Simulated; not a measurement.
Timings for Ge2S4: PBE, RPA@PBE and more

Ge2S4 has 6 atoms, and is taken here with a charge of −1 and with spin multiplicity 2. A run at the RPA@PBE/def2-TZVPD level (292 basis functions) took 18 s, on 4 threads of an Arm Neoverse V2, building on an earlier run. Every run below took under a minute.

Neighbour distances: Ge–S 2.08 to 2.44 Å. Single points, computed with an electronic-structure code. Settings: unrestricted; no search from other starts. Hardware for each run: 4 threads of an Arm Neoverse V2.

Method      Basis                       Energy (hartree)  Correlation energy (hartree)  Wall time  Notes
BLYP-D4     def2-TZVPD (292 functions)  −5747.22922       –                             12 s       started from an earlier run
PBE-D4      def2-TZVPD (292 functions)  −5745.80305       –                             11 s       started from an earlier run; also forces
r²SCAN-D4   def2-TZVPD (292 functions)  −5746.96631       –                             26 s       started from an earlier run
HF          STO-3G (72 functions)       −5676.19941       –                             1.4 s
PBE0-D4     def2-TZVPD (292 functions)  −5746.01820       –                             21 s       started from an earlier run
r²SCAN0-D4  def2-TZVPD (292 functions)  −5746.90215       –                             35 s       started from an earlier run
r²SCANh-D4  def2-TZVPD (292 functions)  −5746.93962       –                             34 s       started from an earlier run
B2PLYP      cc-pVDZ (126 functions)     −5745.58666       –                             34 s       38 frozen orbitals; also forces
MP2         def2-TZVPD (292 functions)  −5742.28099       −1.15052                      20 s       38 frozen orbitals; started from an earlier run
RPA@PBE     def2-TZVPD (292 functions)  −5742.83777       −1.82762                      18 s       38 frozen orbitals; started from an earlier run

No ratio to PBE-D4/def2-TZVPD is drawn for the higher levels, since the runs differ in settings. The highest filled level lies above zero in at least one run, where the extra charge is then held only by the finite basis.

The RPA@PBE/def2-TZVPD run was launched with:
    dft run in.yaml --threads 4 --pin off --events-out ev --progress --plain --max-ram 4787MiB

Each time is the wall time of a single run on a host shared with other jobs, which makes it rough. The program was a development build of December 2026, and later builds may differ in speed. The results hold for the settings shown, and need not be converged.
